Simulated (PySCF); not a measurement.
Timings for C5H3F3O: LC-ωPBE and PBE0

C5H3F3O (SMILES O=c1cc1CC(F)(F)F) has 12 atoms, and is taken here as neutral and with spin multiplicity 1. An NMR calculation at the PBE0/pcSseg-1 level (168 basis functions) finished in 17 s in PySCF, on 1 thread of an Arm Neoverse V2. Every run below took under a minute.

Neighbour distances: C–F 1.34 Å, C–O 1.19 Å, C–C 1.35 to 1.52 Å, C–H 1.07 to 1.09 Å. NMR calculations with field gradients, computed with PySCF 2.14.0 (with in-house routines). Settings: pcSseg-1 (168 functions); density fitting.

Method   Mean C shielding (ppm)  Mean H shielding (ppm)  HOMO–LUMO gap (eV)  Wall time  Hardware
LC-ωPBE  55.5                    26.57                   11.06               23 s       1 thread, Intel Xeon 6975P-C (Granite Rapids)
PBE0     55.0                    26.39                   5.97                17 s       1 thread, Arm Neoverse V2

No ratio is drawn from the two times, since the runs differ in hardware and settings.

Each time is the wall time of a single run on a shared host, where other jobs can slow it. Results belong to these settings; their convergence is not shown here.
